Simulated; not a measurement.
# C6H5FS2 at 3 levels of theory: results, times and hardware

C6H5FS2 (SMILES Fc1ccc(S)cc1S) has 14 atoms, and is taken here as neutral and with spin multiplicity 1. A run at the CCSD(T)/def2-SVP level (159 basis functions) finished in 55 s, on 4 threads of an Arm Neoverse V1.

Neighbour distances include: C–S 1.76 to 1.77 Å, C–F 1.34 Å, C–C 1.38 to 1.40 Å, S–H 1.35 Å. Single points, computed with an electronic-structure code. Each run used 4 threads of an Arm Neoverse V1.
- MP2 (def2-TZVPP, 371 functions; 17 frozen orbitals): 16 s; energy −1126.29270 hartree, correlation energy −1.53776 hartree
- CCSD(T) (def2-SVP, 159 functions; 17 frozen orbitals): 55 s; energy −1125.42786 hartree, correlation energy −1.32633 hartree

No ratio is drawn from the two times, since the runs differ in settings.

Another geometry was used too. Neighbour distances include: C–S 1.76 Å, C–F 1.35 Å, C–C 1.38 to 1.39 Å, S–H 1.33 Å. Single point, computed with an electronic-structure code. Settings: def2-SVP (159 functions); no search from other starts. r²SCAN-D4 took 3.3 s on 4 threads of an Arm Neoverse V1. Result: energy −1127.15001 hartree.

The CCSD(T)/def2-SVP run was launched with `dft run input.yaml --threads 4 --pin off --max-ram 7830MiB --events-out events.jsonl --progress --plain --runs-dir runs`.

Each time is the wall time of a single run on a host shared with other jobs, which makes it rough. The program was a development build of December 2026, and later builds may differ in speed. Unless noted, its times include a search for a lower state from other starts. Results belong to these settings; their convergence is not shown here.
